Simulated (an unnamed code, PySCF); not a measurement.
# PBE0 for C4H10BNO2

C4H10BNO2 (SMILES CC#N.CCOBO) has 18 atoms, and is taken here as neutral and with spin multiplicity 1.

Neighbour distances include: C–O 1.41 Å, C–N 1.14 Å, B–O 1.34 to 1.35 Å, C–C 1.43 to 1.52 Å. No bond of normal length joins C2H3N and C2H7BO2, which come within 2.33 Å. Single points, run with the unnamed code. Hardware for each run: 4 threads of an Arm Neoverse V1.
- r²SCAN-D4 (def2-SVP, 162 functions; no search from other starts): 2.1 s; energy −388.05857 hartree
- HF (STO-3G, 50 functions): 0.22 s; energy −381.32369 hartree

No ratio is drawn from the two times, since the runs differ in settings.

Another geometry was used too. Neighbour distances include: C–O 1.42 Å, C–N 1.14 Å, B–O 1.34 to 1.35 Å, C–C 1.43 to 1.52 Å. No bond of normal length joins C2H3N and C2H7BO2, which come within 2.31 Å. NMR calculation with field gradients, run with PySCF 2.14.0 (with in-house routines). Settings: pcSseg-1 (186 functions); density fitting; PBE0. Result: mean C shielding 135.1 ppm, mean H shielding 28.87 ppm, HOMO–LUMO gap 9.00 eV.

The r²SCAN-D4/def2-SVP run was launched with `dft run input.yaml --threads 4 --pin off --max-ram 7830MiB --events-out events.jsonl --progress --plain --runs-dir runs`.

Each time is the wall time of a single run on a host shared with other jobs, which makes it rough. The times of the unnamed code are those of a development build of December 2026. Unless noted, its times include a search for a lower state from other starts. The results hold for the settings shown, and need not be converged.
